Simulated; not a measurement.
# Mg3H5: results and run times by method

Mg3H5 has 8 atoms, and is taken here with a charge of −1 and with spin multiplicity 3, which need not be its ground state. A run at the PBE0-D4/def2-TZVPD level (150 basis functions) finished in 2.8 s, on 4 threads of an Arm Neoverse V2. Every run below took under ten seconds.

Neighbour distances: Mg–Mg 2.85 to 2.98 Å, Mg–H 1.75 to 1.95 Å. Single points, run with an electronic-structure code. Settings: def2-TZVPD (150 functions); unrestricted; no search from other starts. Each one ran with 4 threads of an Arm Neoverse V2.

| Method | Energy (hartree) | Wall time | Notes |
| --- | --- | --- | --- |
| PBE-D4 | −602.82334 | 2.1 s | started from an earlier run |
| r²SCAN-D4 | −603.12702 | 5.5 s | started from an earlier run |
| PBE0-D4 | −602.88690 | 2.8 s |  |

No ratio to PBE-D4 is drawn for r²SCAN-D4 or PBE0-D4, because of different settings or a start from an earlier run. The highest filled level lies above zero in at least one run, where the extra charge is then held only by the finite basis.

The PBE0-D4 run was launched with `dft run in.yaml --threads 4 --pin off --events-out ev --progress --plain --max-ram 3916MiB`.

Each time is the wall time of a single run on a shared host, where other jobs can slow it. The program was a development build of December 2026, and later builds may differ in speed. Results belong to these settings; their convergence is not shown here.
